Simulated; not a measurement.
# Timings for C2H4Si2: HF and r²SCAN

C2H4Si2 (SMILES CC=[Si]=[Si]) has 8 atoms, and is taken here as neutral and with spin multiplicity 1. A run at the r²SCAN-D4/def2-SVP level (84 basis functions) finished in 2.5 s, on 2 threads of an Intel Xeon at 2.5 GHz (Skylake/Cascade Lake). Every run below took under ten seconds.

Neighbour distances: Si–Si 2.17 Å, Si–C 1.77 Å, C–C 1.51 Å, C–H 1.09 to 1.10 Å. Single points, computed with an electronic-structure code. Each run used 2 threads of an Intel Xeon at 2.5 GHz (Skylake/Cascade Lake).

| Method | Basis | Energy (hartree) | Wall time | Notes |
| --- | --- | --- | --- | --- |
| r²SCAN-D4 | def2-SVP (84 functions) | −657.11665 | 2.5 s | no search from other starts |
| HF | STO-3G (32 functions) | −648.08629 | 0.55 s |  |

No ratio is drawn from the two times, since the runs differ in settings.

The r²SCAN-D4/def2-SVP run was launched with `dft run input.yaml --threads 2 --pin off --max-ram 4350MiB --events-out events.jsonl --progress --plain --runs-dir runs`.

Times are wall-clock times, each measured once on a host shared with other jobs, which makes it rough. The program was a development build of December 2026, and later builds may differ in speed. Unless noted, its times include a search for a lower state from other starts. The results hold for the settings shown, and need not be converged.
